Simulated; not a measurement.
# What PBE and RPA@PBE cost for Mg3

Mg3 has 3 atoms, and is taken here as neutral and with spin multiplicity 3, which need not be its ground state. A run at the RPA@PBE/def2-TZVP level (96 basis functions) finished in 1.2 s, on 4 threads of an AMD EPYC 7B13 (Zen 3), building on an earlier run. Every run below took under ten seconds.

Neighbour distances: Mg–Mg 2.83 to 3.43 Å. Single points, run with an electronic-structure code. Settings: def2-TZVP (96 functions); unrestricted; no search from other starts; started from an earlier run. Each run used 4 threads of an AMD EPYC 7B13 (Zen 3).

| Method | Energy (hartree) | Correlation energy (hartree) | Wall time | Notes |
| --- | --- | --- | --- | --- |
| PBE | −599.80457 | – | 1.0 s |  |
| r²SCAN | −600.08628 | – | 4.3 s |  |
| HF | −598.77036 | – | 1.2 s |  |
| B3LYP | −600.22361 | – | 1.4 s |  |
| ωB97M-V | −600.11896 | – | 8.5 s |  |
| ωB97X-V | −600.03479 | – | 8.0 s |  |
| MP2 | −599.31537 | −0.54500 | 1.5 s | 3 frozen orbitals |
| RPA@PBE | −599.65201 | −0.90591 | 1.2 s | 3 frozen orbitals |

No ratio to PBE is drawn for the higher levels, because of a start from an earlier run. ⟨S²⟩ of the unrestricted determinant reaches 2.47, against 2.00 for a pure spin state.

The RPA@PBE run was launched with `dft run in.yaml --threads 4 --pin off --events-out ev --progress --plain --max-ram 3916MiB`.

Times are wall-clock times, each measured once on a shared host, where other jobs can slow it. The times of the program are those of a development build of December 2026. Results belong to these settings; their convergence is not shown here.
